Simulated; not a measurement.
# Timings for C2HLiSn: HF and r²SCAN

C2HLiSn has 5 atoms, and is taken here as neutral and with spin multiplicity 1. A run at the r²SCAN-D4/def2-SVP level (68 basis functions) took 3.9 s, on 1 thread of an Intel Xeon at 2.5 GHz (Skylake/Cascade Lake).

Neighbour distances: Sn–C 2.03 Å, C–C 1.30 Å, Li–C 1.92 to 2.26 Å, C–H 1.09 Å. Single points, computed with an electronic-structure code. Hardware for each run: 1 thread of an Intel Xeon at 2.5 GHz (Skylake/Cascade Lake).
- r²SCAN-D4 (def2-SVP, 68 functions; no search from other starts; core potential): 3.9 s; energy −298.50873 hartree
- HF (STO-3G, 43 functions): 3.0 s; energy −6045.88228 hartree

No cost ratio is given, since the runs differ in settings. A busy host probably lengthened the run of HF/STO-3G.

The r²SCAN-D4/def2-SVP run was launched with `dft run input.yaml --threads 1 --pin off --max-ram 2610MiB --events-out events.jsonl --progress --plain --runs-dir runs`.

Times are wall-clock times, each measured once on a shared host, where other jobs can slow it. The times of the program are those of a development build of December 2026. Unless noted, its times include a search for a lower state from other starts. Results belong to these settings; their convergence is not shown here.
